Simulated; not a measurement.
# CH4NSi at 6 levels of theory: results, times and hardware

CH4NSi (SMILES C1=[NH+][SiH2]1) has 7 atoms, and is taken here with a charge of +1 and with spin multiplicity 1. A run at the CCSD(T)/def2-TZVPP level (160 basis functions) needed 13 s, on 2 threads of an Arm Neoverse V2. Every run below took under a minute.

Neighbour distances include: Si–N 1.79 Å, Si–C 1.83 Å, C–N 1.28 Å, Si–H 1.47 Å. Single points, computed with an electronic-structure code. Settings: def2-TZVPP (160 functions). Each one ran with 2 threads of an Arm Neoverse V2.
- PBE-D4: 1.2 s; energy −384.21437 hartree
- r²SCAN-D4: 2.6 s; energy −384.39771 hartree
- B3LYP-D4: 1.8 s; energy −384.51008 hartree
- PBE0-D4: 1.5 s; energy −384.24798 hartree, HOMO–LUMO gap 7.39 eV
- ωB97M-V: 5.5 s; energy −384.42177 hartree
- CCSD(T) (7 frozen orbitals): 13 s; energy −383.84181 hartree, correlation energy −0.50417 hartree

On like hardware and at like settings, r²SCAN-D4 took about 2.1 times as long as PBE-D4, ωB97M-V about 4.6 times and CCSD(T) about 11 times.

The CCSD(T) run was launched with `dft run in.yaml --threads 2 --pin off --events-out ev --progress --plain --max-ram 4352MiB`.

Times are wall-clock times, each measured once on a host shared with other jobs, which makes it rough. The times of the program are those of a development build of December 2026. Unless noted, its times include a search for a lower state from other starts. Results belong to these settings; their convergence is not shown here.
